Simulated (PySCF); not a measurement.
Timings for SiClF4: B3LYP and PBE0

SiClF4 (SMILES F[Si-](F)(F)(F)Cl) has 6 atoms, and is taken here with a charge of −1 and with spin multiplicity 1. An NMR calculation at the PBE0/aug-pcSseg-2 level (326 basis functions) finished in 50 s in PySCF, on 1 thread of an Intel Xeon 6975P-C (Granite Rapids). Every run below took under a minute.

Neighbour distances: Si–Cl 2.15 Å, Si–F 1.65 to 1.67 Å. NMR calculation, computed with PySCF 2.14.0 (with in-house routines). Settings: pcSseg-1 (116 functions); density fitting; continuum solvent, acetonitrile. B3LYP took 6.7 s on 1 thread of an Arm Neoverse V1. Result: HOMO–LUMO gap 9.45 eV.

Another geometry was used too. Neighbour distances: Si–Cl 2.24 Å, Si–F 1.64 to 1.68 Å. NMR calculation with field gradients, computed with PySCF 2.14.0 (with in-house routines). Settings: aug-pcSseg-2 (326 functions); density fitting. PBE0 took 50 s on 1 thread of an Intel Xeon 6975P-C (Granite Rapids). Result: HOMO–LUMO gap 7.14 eV.

Times are wall-clock times, each measured once on a shared host, where other jobs can slow it. The results hold for the settings shown, and need not be converged.
